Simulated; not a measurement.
# The cost of calculations on GeH4SeO

GeH4SeO (SMILES [OH][GeH2][SeH]) has 7 atoms, and is taken here as neutral and with spin multiplicity 1. A run at the CCSD(T)/def2-TZVPP level (183 basis functions) finished in 2.4 min, on 2 threads of an Arm Neoverse V1. Every run below took under five minutes.

Neighbour distances include: Ge–Se 2.35 Å, Ge–O 1.78 Å, Se–H 1.47 Å, Ge–H 1.53 to 1.54 Å. Single points, run with an electronic-structure code. Each run used 2 threads of an Arm Neoverse V1.

| Method | Basis | Energy (hartree) | Correlation energy (hartree) | HOMO–LUMO gap (eV) | Dipole (D) | Wall time | Notes |
| --- | --- | --- | --- | --- | --- | --- | --- |
| BLYP-D4 | def2-TZVPP (183 functions) | −4556.35148 | – | 4.81 | – | 2.8 s |  |
| revPBE-D4 | def2-TZVPP (183 functions) | −4555.89627 | – | 4.97 | – | 2.7 s |  |
| B97M-V | def2-TZVPP (183 functions) | −4555.41951 | – | 5.53 | – | 15 s |  |
| r²SCAN-D4 | def2-TZVPP (183 functions) | −4556.21279 | – | 5.49 | 0.37 | 7.0 s | also forces |
| HSE06-D4 | def2-TZVPP (183 functions) | −4555.64435 | – | 6.24 | – | 4.9 s |  |
| PBE0-D4 | def2-TZVPP (183 functions) | −4555.64458 | – | 7.01 | – | 4.4 s |  |
| ωB97X-V | def2-TZVPP (183 functions) | −4555.83104 | – | 11.39 | – | 12 s |  |
| B2PLYP | def2-TZVPP (183 functions) | −4555.47093 | – | – | – | 8.0 s | 19 frozen orbitals |
| MP2 | def2-QZVPP (355 functions) | −4553.94695 | −1.36461 | – | – | 29 s | 19 frozen orbitals |
| RPA@PBE | def2-TZVPP (183 functions) | −4553.63238 | −1.20471 | – | – | 8.0 s | 19 frozen orbitals |
| CCSD(T) | def2-TZVPP (183 functions) | −4553.31067 | −0.82178 | – | – | 2.4 min | 19 frozen orbitals |

With matching settings and hardware, B2PLYP/def2-TZVPP took about 2.9 times as long as BLYP-D4/def2-TZVPP, RPA@PBE/def2-TZVPP about 2.9 times and CCSD(T)/def2-TZVPP about 51 times. No ratio to BLYP-D4/def2-TZVPP is drawn for r²SCAN-D4/def2-TZVPP or MP2/def2-QZVPP, since the runs differ in settings.

The CCSD(T)/def2-TZVPP run was launched with `dft run in.yaml --threads 2 --pin off --events-out ev --progress --plain --max-ram 4352MiB`.

Times are wall-clock times, each measured once on a shared host, where other jobs can slow it. The times of the program are those of a development build of December 2026. Unless noted, its times include a search for a lower state from other starts. The results hold for the settings shown, and need not be converged.
